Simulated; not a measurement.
How long does CCSD(T) take for PSe2?

PSe2 has 3 atoms, and is taken here as neutral and with spin multiplicity 4, which need not be its ground state. A run at the CCSD(T)/def2-TZVPP level (138 basis functions) took 34 s, on 4 threads of an Arm Neoverse V2, building on an earlier run. Every run below took under a minute.

Neighbour distances: Se–Se 2.85 Å, P–Se 2.26 Å. Single points, computed with an electronic-structure code. Settings: unrestricted; no search from other starts; started from an earlier run. Each one ran with 4 threads of an Arm Neoverse V2.

Method     Basis                       Energy (hartree)  Correlation energy (hartree)  Wall time  Notes
LDA        def2-TZVP (133 functions)   −5136.35368       –                             0.90 s
PBE-D4     def2-TZVP (133 functions)   −5143.58297       –                             1.6 s
r²SCAN-D4  def2-TZVP (133 functions)   −5144.39942       –                             4.4 s
HF         def2-TZVP (133 functions)   −5140.42085       –                             5.5 s
PBE0-D4    def2-TZVP (133 functions)   −5143.75219       –                             3.7 s
ωB97M-V    def2-TZVP (133 functions)   −5144.14665       –                             16 s
B2PLYP     def2-TZVP (133 functions)   −5143.56171       –                             4.9 s      23 frozen orbitals
MP2        def2-TZVP (133 functions)   −5141.04359       −0.62274                      6.5 s      23 frozen orbitals
RPA@PBE    def2-TZVP (133 functions)   −5141.35503       −0.98916                      2.7 s      23 frozen orbitals
CCSD(T)    def2-TZVPP (138 functions)  −5141.10504       −0.68407                      34 s       23 frozen orbitals

No ratio to PBE-D4/def2-TZVP is drawn for the higher levels, because of different settings or a start from an earlier run.

The CCSD(T)/def2-TZVPP run was launched with:
    dft run in.yaml --threads 4 --pin off --events-out ev --progress --plain --max-ram 3916MiB

Times are wall-clock times, each measured once on a shared host, where other jobs can slow it. The times of the program are those of a development build of December 2026. Results belong to these settings; their convergence is not shown here.
